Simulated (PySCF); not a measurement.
# What ωB97X-D and PBE0 cost for C8H16O

C8H16O (SMILES COCC1CCCCC1) has 25 atoms, and is taken here as neutral and with spin multiplicity 1. An NMR calculation at the PBE0/pcSseg-1 level (233 basis functions) needed 58 s in PySCF, on 1 thread of an Intel Xeon Platinum 8488C (Sapphire Rapids).

Neighbour distances: C–O 1.39 to 1.40 Å, C–C 1.52 to 1.53 Å, C–H 1.10 to 1.11 Å. NMR calculations, run with PySCF 2.14.0 (with in-house routines). Settings: pcSseg-1 (233 functions); density fitting. Hardware for each run: 1 thread of an Intel Xeon Platinum 8488C (Sapphire Rapids).

| Method | Mean C shielding (ppm) | Mean H shielding (ppm) | HOMO–LUMO gap (eV) | Wall time | Notes |
| --- | --- | --- | --- | --- | --- |
| PBE0 | 143.3 | 29.44 | 8.86 | 58 s | also field gradients and fields on a grid |
| ωB97X-D | 143.9 | 29.59 | 12.60 | 57 s |  |

No cost ratio is given, since the runs differ in settings.

Times are wall-clock times, each measured once on a shared host, where other jobs can slow it. The results hold for the settings shown, and need not be converged.
